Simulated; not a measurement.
# The cost of calculations on PbTeSe

The system is a slab of composition PbTeSe. A run at the HSE06 level (3 atoms, 6×6×1 k mesh) finished in 1.7 min, on 4 threads of an Arm Neoverse V2. Every run below took under five minutes.

Cell: 3 atoms, edges of 3.815, 3.815 and 32.513 Å, angles of 90°, 90° and 120°. Single points with forces and stress, run with an electronic-structure code. Settings: no spin polarisation.
- PBE (plane waves to 420 eV with PAW; 12×12×1 mesh; also bands on a path): 8.7 s on 4 threads of an Arm Neoverse V2; no gap, largest force 0.286 eV/Å
- r²SCAN (plane waves to 500 eV with PAW; 6×6×1 mesh): 8.0 s on 4 threads of an Arm Neoverse V1; no gap, largest force 0.201 eV/Å
- HSE06 (plane waves to 420 eV with PAW; 6×6×1 mesh): 1.7 min on 4 threads of an Arm Neoverse V2; no gap, largest force 0.278 eV/Å

No ratio to PBE is drawn for r²SCAN or HSE06, since the runs differ in hardware or settings.

Another structure of this composition, at the start: 3 atoms, edges of 3.829, 3.829 and 31.044 Å, angles of 90°, 90° and 120°. Relaxation of the atoms and part of the cell, run with an electronic-structure code. Settings: plane waves to 500 eV with PAW; a 12×12×1 k mesh; no spin polarisation. r²SCAN took 63 s on 4 threads of an Arm Neoverse V2. Result: no gap.

The HSE06 run was launched with `dft run input.yaml --threads 4 --pin off --max-ram 5529MiB --backend cpu --events-out ev --progress --plain --runs-dir out`.

Times are wall-clock times, each measured once on a host shared with other jobs, which makes it rough. The times of the program are those of a development build of December 2026. Results belong to these settings; their convergence is not shown here.
